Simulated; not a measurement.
# Timings for GeSbH2O2: HF and r²SCAN

GeSbH2O2 (SMILES [OH][Ge][O+]=[SbH]) has 6 atoms, and is taken here with a charge of +1 and with spin multiplicity 1. A run at the r²SCAN-D4/def2-SVP level (96 basis functions) needed 3.3 s, on 1 thread of an Arm Neoverse V2. Every run below took under ten seconds.

Neighbour distances: Sb–O 1.82 Å, Ge–O 1.66 to 2.06 Å, Sb–H 1.73 Å, O–H 0.96 Å. Single points, computed with an electronic-structure code. Each run used 1 thread of an Arm Neoverse V2.

| Method | Basis | Energy (hartree) | Wall time | Notes |
| --- | --- | --- | --- | --- |
| r²SCAN-D4 | def2-SVP (96 functions) | −2468.27623 | 3.3 s | no search from other starts; core potential |
| HF | STO-3G (57 functions) | −8451.75919 | 0.90 s |  |

No cost ratio is given, since the runs differ in settings.

The r²SCAN-D4/def2-SVP run was launched with `dft run input.yaml --threads 1 --pin off --max-ram 2610MiB --events-out events.jsonl --progress --plain --runs-dir runs`.

Each time is the wall time of a single run on a host shared with other jobs, which makes it rough. The program was a development build of December 2026, and later builds may differ in speed. Unless noted, its times include a search for a lower state from other starts. Results belong to these settings; their convergence is not shown here.
